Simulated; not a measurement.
# The cost of calculations on MgZr2O3

The system is a crystal of composition MgZr2O3. A run at the r²SCAN level (6 atoms, 12×12×4 k mesh) finished in 21 s, on 1 thread of an Intel Xeon at 2.7 GHz. Every run below took under a minute.

Cell: 6 atoms, space group P-3m1, edges of 3.000, 3.000 and 8.698 Å, angles of 90°, 90° and 120°, 11.30 Å³ per atom. Single points with forces and stress, computed with an electronic-structure code. Settings: a 12×12×4 k mesh; no spin polarisation. Each run used 1 thread of an Intel Xeon at 2.7 GHz.
- PBE (plane waves to 420 eV with PAW; also bands on a path, DOS, Bader charges, populations and fields on a grid): 54 s; no gap, pressure 0.0 GPa, largest force 0.000 eV/Å
- r²SCAN (plane waves to 500 eV with PAW): 21 s; no gap, pressure −3.6 GPa, largest force 0.143 eV/Å

No ratio is drawn from the two times, since the runs differ in settings.

The r²SCAN run was launched with `dft run input.yaml --threads 1 --pin off --max-ram 2560MiB --backend cpu --events-out ev --progress --plain --runs-dir out`.

Times are wall-clock times, each measured once on a shared host, where other jobs can slow it. The times of the program are those of a development build of December 2026. Results belong to these settings; their convergence is not shown here.
